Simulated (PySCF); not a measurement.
C7H9NO at 3 levels of theory: results, times and hardware

C7H9NO (SMILES C#CC1CCCC(=O)N1) has 18 atoms, and is taken here as neutral and with spin multiplicity 1. An NMR calculation at the PBE0/pcSseg-1 level (198 basis functions) took 45 s in PySCF, on 1 thread of an Intel Xeon Platinum 8259CL (Cascade Lake).

Neighbour distances include: C–O 1.21 Å, C–N 1.35 to 1.45 Å, C–C 1.20 to 1.53 Å, N–H 1.01 Å. NMR calculations, computed with PySCF 2.14.0 (with in-house routines). Settings: density fitting. Hardware for each run: 1 thread of an Intel Xeon Platinum 8259CL (Cascade Lake).

Method     Basis                     Mean C shielding (ppm)  Mean H shielding (ppm)  HOMO–LUMO gap (eV)  Wall time  Notes
BLYP       pcSseg-1 (198 functions)  109.7                   29.29                   4.94                79 s       also fields on a grid
CAM-B3LYP  6-311G** (216 functions)  119.9                   29.68                   10.02               62 s
PBE0       pcSseg-1 (198 functions)  118.8                   29.22                   7.58                45 s       also field gradients

No ratio to BLYP/pcSseg-1 is drawn for CAM-B3LYP/6-311G** or PBE0/pcSseg-1, since the runs differ in settings.

Times are wall-clock times, each measured once on a shared host, where other jobs can slow it. Results belong to these settings; their convergence is not shown here.
